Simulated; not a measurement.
How long does CCSD(T) take for CH3F2OSc?

CH3F2OSc (SMILES C[O][Sc]([F])[F]) has 8 atoms, and is taken here as neutral and with spin multiplicity 3, which need not be its ground state. A run at the CCSD(T)/def2-SVP level (102 basis functions) finished in 46 s, on 2 threads of an Intel Xeon 6975P-C (Granite Rapids). Every run below took under a minute.

Neighbour distances: Sc–F 1.84 to 1.86 Å, Sc–O 2.27 Å, C–O 1.35 Å, C–H 1.10 to 1.12 Å. Single points, run with an electronic-structure code. Settings: unrestricted. Hardware for each run: 2 threads of an Intel Xeon 6975P-C (Granite Rapids).

Method   Basis                       Energy (hartree)  Correlation energy (hartree)  Wall time  Notes
MP2      def2-TZVPP (230 functions)  −1074.52965       −1.15567                      18 s       9 frozen orbitals
CCSD(T)  def2-SVP (102 functions)    −1073.81408       −0.92934                      46 s       9 frozen orbitals

No ratio is drawn from the two times, since the runs differ in settings.

Another geometry was used too. Neighbour distances: Sc–F 1.83 Å, Sc–O 1.84 Å, C–O 1.38 Å, C–H 1.11 Å. Single point, run with an electronic-structure code. Settings: def2-TZVPD (232 functions); unrestricted. PBE0 took 24 s on 2 threads of an Intel Xeon 6975P-C (Granite Rapids). Result: energy −1075.20384 hartree.

The CCSD(T)/def2-SVP run was launched with:
    dft run input.yaml --threads 2 --pin off --max-ram 5220MiB --events-out events.jsonl --progress --plain --runs-dir runs

Each time is the wall time of a single run on a host shared with other jobs, which makes it rough. The program was a development build of December 2026, and later builds may differ in speed. Unless noted, its times include a search for a lower state from other starts. The results hold for the settings shown, and need not be converged.
